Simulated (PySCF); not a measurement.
Timings for C9H7NSi: KT2 and PBE0

C9H7NSi (SMILES N#C[SiH]1C=Cc2ccccc21) has 18 atoms, and is taken here as neutral and with spin multiplicity 1. An NMR calculation at the PBE0/pcSseg-1 level (229 basis functions) took 51 s in PySCF, on 1 thread of an Arm Neoverse V2. Every run below took under five minutes.

Neighbour distances include: Si–C 1.86 to 1.87 Å, C–N 1.16 Å, C–C 1.35 to 1.48 Å, Si–H 1.49 Å. NMR calculations, computed with PySCF 2.14.0 (with in-house routines). Settings: density fitting. Each run used 1 thread of an Arm Neoverse V2.

Method  Basis                     Mean C shielding (ppm)  Mean H shielding (ppm)  HOMO–LUMO gap (eV)  Wall time  Notes
KT2     pcSseg-2 (501 functions)  50.5                    24.26                   3.30                3.5 min
PBE0    pcSseg-1 (229 functions)  44.4                    23.96                   5.08                51 s       continuum solvent, methanol

No cost ratio is given, since the runs differ in settings.

Times are wall-clock times, each measured once on a shared host, where other jobs can slow it. Results belong to these settings; their convergence is not shown here.
